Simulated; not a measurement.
Timings for B7H6: PBE, CCSD(T) and more

B7H6 has 13 atoms, and is taken here as neutral and with spin multiplicity 2. A run at the CCSD(T)/def2-SVP level (128 basis functions) finished in 37 s, on 4 threads of an Arm Neoverse V2, building on an earlier run. Every run below took under a minute.

Neighbour distances: B–B 1.64 to 2.02 Å, B–H 1.19 to 1.20 Å. Single points, run with an electronic-structure code. Settings: unrestricted; no search from other starts; started from an earlier run. Hardware for each run: 4 threads of an Arm Neoverse V2.

Method     Basis                      Energy (hartree)  Correlation energy (hartree)  Dipole (D)  Wall time  Notes
PBE-D4     def2-TZVP (253 functions)  −177.26806        –                             1.04        5.5 s      also forces
revPBE-D4  def2-TZVP (253 functions)  −177.54417        –                             –           4.6 s
r²SCAN-D4  def2-TZVP (253 functions)  −177.43734        –                             –           11 s
HF         def2-TZVP (253 functions)  −176.18388        –                             –           8.0 s
PBE0-D4    def2-TZVP (253 functions)  −177.30970        –                             –           7.5 s
ωB97M-V    def2-TZVP (253 functions)  −177.43109        –                             –           20 s
MP2        def2-TZVP (253 functions)  −176.93756        −0.75368                      –           5.5 s      7 frozen orbitals
CCSD(T)    def2-SVP (128 functions)   −176.73663        −0.73062                      –           37 s       7 frozen orbitals

No ratio to PBE-D4/def2-TZVP is drawn for the higher levels, since the runs differ in settings.

The CCSD(T)/def2-SVP run was launched with:
    dft run in.yaml --threads 4 --pin off --events-out ev --progress --plain --max-ram 4787MiB

Times are wall-clock times, each measured once on a shared host, where other jobs can slow it. The times of the program are those of a development build of December 2026. Results belong to these settings; their convergence is not shown here.
